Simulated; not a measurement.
# SiH3S2O: results and run times by method

SiH3S2O has 7 atoms, and is taken here with a charge of +1 and with spin multiplicity 1. A run at the CCSD(T)/def2-TZVPP level (199 basis functions) took 68 s, on 2 threads of an Arm Neoverse V2. Every run below took under five minutes.

Neighbour distances: Si–S 2.09 Å, S–O 1.49 Å, S–H 1.35 to 1.37 Å, Si–H 1.51 Å. No bond of normal length joins SiH2S and HSO, which come within 2.34 Å. Single points, run with an electronic-structure code. Settings: def2-TZVPP (199 functions). Each run used 2 threads of an Arm Neoverse V2.
- PBE-D4: 3.7 s; energy −1162.04517 hartree
- r²SCAN-D4: 9.5 s; energy −1162.47410 hartree
- B3LYP-D4: 2.9 s; energy −1162.65055 hartree
- PBE0-D4: 3.2 s; energy −1162.10078 hartree, HOMO–LUMO gap 1.87 eV
- ωB97M-V: 10 s; energy −1162.47250 hartree
- CCSD(T) (16 frozen orbitals): 68 s; energy −1161.05330 hartree, correlation energy −0.81400 hartree

At the same numerical settings on the same kind of machine, r²SCAN-D4 took about 2.6 times as long as PBE-D4, ωB97M-V about 2.7 times and CCSD(T) about 18 times.

The CCSD(T) run was launched with `dft run in.yaml --threads 2 --pin off --events-out ev --progress --plain --max-ram 4352MiB`.

Each time is the wall time of a single run on a shared host, where other jobs can slow it. The times of the program are those of a development build of December 2026. Unless noted, its times include a search for a lower state from other starts. Results belong to these settings; their convergence is not shown here.
